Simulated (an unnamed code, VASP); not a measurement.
# What r²SCAN cost for NaTlO

The system is a crystal of composition NaTlO. A relaxation of cell and atoms at the r²SCAN+rVV10 level (6 atoms, 6×6×4 k mesh) took 37 min in VASP, with 1 MPI rank on an Intel Xeon.

Starting cell: 6 atoms, space group P6_3/mmc, edges of 4.348, 4.348 and 6.880 Å, angles of 90°, 90° and 120°, 18.77 Å³ per atom. Relaxation of cell and atoms, run with VASP 6.6.1. Settings: plane waves to 660 eV with PAW (Na_pv, O, Tl_d); a 6×6×4 k mesh; no spin polarisation. r²SCAN+rVV10 took 37 min with 1 MPI rank on an Intel Xeon. Result: relaxed volume 17.92 Å³/atom, gap 1.32 eV.

The time of r²SCAN+rVV10 includes a first relaxation with PBE, which took 2.6 min.

Starting cell: 6 atoms, space group P1, edges of 4.319, 4.368 and 6.740 Å, angles of 91.7°, 89° and 119.9°, 18.36 Å³ per atom. Relaxation of cell and atoms, computed with the unnamed code. Settings: plane waves to 420 eV with PAW; a 6×6×4 k mesh; no spin polarisation. PBEsol result: relaxed volume 18.59 Å³/atom, gap 0.91 eV.

Each step of the r²SCAN+rVV10 run was launched with `mpirun -np 1 vasp_std > vasp.out`.

Each time is the wall time of a single run on a host shared with other jobs, which makes it rough. The unnamed code was a development build of December 2026. Gaps are read on the k mesh, which can miss the band edges. The results hold for the settings shown, and need not be converged.
